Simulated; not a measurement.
# Timings for C3H2ClFO: r²SCAN, CCSD(T) and more

C3H2ClFO (SMILES O=C=CC(F)Cl) has 8 atoms, and is taken here as neutral and with spin multiplicity 1. A run at the CCSD(T)/def2-SVP level (98 basis functions) needed 8.7 s, on 2 threads of an Intel Xeon at 2.7 GHz.

Neighbour distances include: C–Cl 1.82 Å, C–F 1.37 Å, C–O 1.17 Å, C–C 1.33 to 1.49 Å. Single points, run with an electronic-structure code. Each one ran with 2 threads of an Intel Xeon at 2.7 GHz.
- MP2 (def2-TZVPP, 225 functions; 10 frozen orbitals): 6.9 s; energy −749.78851 hartree, correlation energy −1.13272 hartree
- CCSD(T) (def2-SVP, 98 functions; 10 frozen orbitals): 8.7 s; energy −749.09207 hartree, correlation energy −0.94555 hartree

No cost ratio is given, since the runs differ in settings.

Another geometry was used too. Neighbour distances include: C–Cl 1.81 Å, C–F 1.36 Å, C–O 1.16 Å, C–C 1.30 to 1.49 Å. Single point, computed with an electronic-structure code. Settings: def2-SVP (98 functions); no search from other starts. r²SCAN-D4 took 1.4 s on 2 threads of an Intel Xeon at 2.7 GHz. Result: energy −750.20736 hartree.

The CCSD(T)/def2-SVP run was launched with `dft run input.yaml --threads 2 --pin off --max-ram 4350MiB --events-out events.jsonl --progress --plain --runs-dir runs`.

Each time is the wall time of a single run on a host shared with other jobs, which makes it rough. The times of the program are those of a development build of December 2026. Unless noted, its times include a search for a lower state from other starts. The results hold for the settings shown, and need not be converged.
